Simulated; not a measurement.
# CH7BO2Si at 2 levels of theory: results, times and hardware

CH7BO2Si (SMILES BO[SiH2]OC) has 12 atoms, and is taken here as neutral and with spin multiplicity 1. A run at the r²SCAN-D4/def2-SVP level (109 basis functions) took 2.0 s, on 2 threads of an Arm Neoverse V1.

Neighbour distances include: Si–O 1.61 to 1.62 Å, C–O 1.40 Å, B–O 1.31 Å, Si–H 1.45 to 1.46 Å. Single points, computed with an electronic-structure code. Each run used 2 threads of an Arm Neoverse V1.
- r²SCAN-D4 (def2-SVP, 109 functions; no search from other starts): 2.0 s; energy −506.78742 hartree
- HF (STO-3G, 36 functions): 0.16 s; energy −499.22340 hartree

No ratio is drawn from the two times, since the runs differ in settings.

The r²SCAN-D4/def2-SVP run was launched with `dft run input.yaml --threads 2 --pin off --max-ram 4350MiB --events-out events.jsonl --progress --plain --runs-dir runs`.

Each time is the wall time of a single run on a host shared with other jobs, which makes it rough. The program was a development build of December 2026, and later builds may differ in speed. Unless noted, its times include a search for a lower state from other starts. Results belong to these settings; their convergence is not shown here.
